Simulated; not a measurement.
# TiGa47O72 at 2 levels of theory: results, times and hardware

The system is a supercell of composition TiGa47O72 with a charge of −1 per cell. A run at the HSE06 level (120 atoms, 1×1×1 shifted k mesh) took 77 s, on one NVIDIA GB200 GPU and 8 threads of an Arm Neoverse V2. Every run below took under five minutes.

Cell: 120 atoms, edges of 12.277, 9.142 and 11.621 Å, angles of 90°, 103.7° and 90°, 10.56 Å³ per atom. Single points with forces, populations and analysis of states, computed with an electronic-structure code. Settings: a 1×1×1 shifted k mesh; no spin polarisation; symmetry off. Hardware for each run: one NVIDIA GB200 GPU and 8 threads of an Arm Neoverse V2.
- r²SCAN (plane waves to 500 eV with PAW): 5.8 s; gap 0.10 eV, largest force 0.455 eV/Å
- HSE06 (plane waves to 420 eV with PAW): 77 s; gap 0.30 eV, largest force 0.435 eV/Å

No ratio is drawn from the two times, since the runs differ in settings. At one k point in this cell, the results of HSE06 may be off.

The HSE06 run was launched with `dft run in.yaml --threads 8 --pin off --max-ram 118750MiB --runs-dir r --events-out ev --progress --plain --backend cuda --devices 0, --max-vram 170GiB`.

Each time is the wall time of a single run on a host shared with other jobs, which makes it rough. Other jobs may have used the GPU too. The program was a development build of December 2026, and later builds may differ in speed. Gaps lie between the cell's highest filled and lowest empty level on the k mesh. Results belong to these settings; their convergence is not shown here.
